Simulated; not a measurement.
# How long does CCSD(T) take for BSiNH4F3?

BSiNH4F3 (SMILES FB[NH2+][SiH](F)F) has 10 atoms, and is taken here with a charge of +1 and with spin multiplicity 1. A run at the CCSD(T)/def2-SVP level (108 basis functions) needed 13 s, on 2 threads of an Intel Xeon Platinum 8375C (Ice Lake). Every run below took under a minute.

Neighbour distances include: Si–F 1.59 to 1.60 Å, Si–N 1.89 Å, B–F 1.29 Å, B–N 1.55 Å. Single points, computed with an electronic-structure code. Each run used 2 threads of an Intel Xeon Platinum 8375C (Ice Lake).
- PBE0 (def2-SVPD, 165 functions; also forces): 4.2 s; energy −670.10591 hartree, HOMO–LUMO gap 9.48 eV
- MP2 (def2-TZVPP, 253 functions; 10 frozen orbitals): 9.0 s; energy −670.05232 hartree, correlation energy −1.16184 hartree
- CCSD(T) (def2-SVP, 108 functions; 10 frozen orbitals): 13 s; energy −669.24120 hartree, correlation energy −0.94558 hartree

No ratio to PBE0/def2-SVPD is drawn for MP2/def2-TZVPP or CCSD(T)/def2-SVP, since the runs differ in settings.

Another geometry was used too. Neighbour distances include: Si–F 1.57 Å, Si–N 1.89 Å, B–F 1.28 Å, B–N 1.52 Å. Single point, computed with an electronic-structure code. Settings: def2-SVP (108 functions); no search from other starts. r²SCAN-D4 took 1.9 s on 2 threads of an Intel Xeon Platinum 8375C (Ice Lake). Result: energy −670.38581 hartree, HOMO–LUMO gap 7.62 eV.

The CCSD(T)/def2-SVP run was launched with `dft run input.yaml --threads 2 --pin off --max-ram 4350MiB --events-out events.jsonl --progress --plain --runs-dir runs`.

Times are wall-clock times, each measured once on a shared host, where other jobs can slow it. The times of the program are those of a development build of December 2026. Unless noted, its times include a search for a lower state from other starts. Results belong to these settings; their convergence is not shown here.
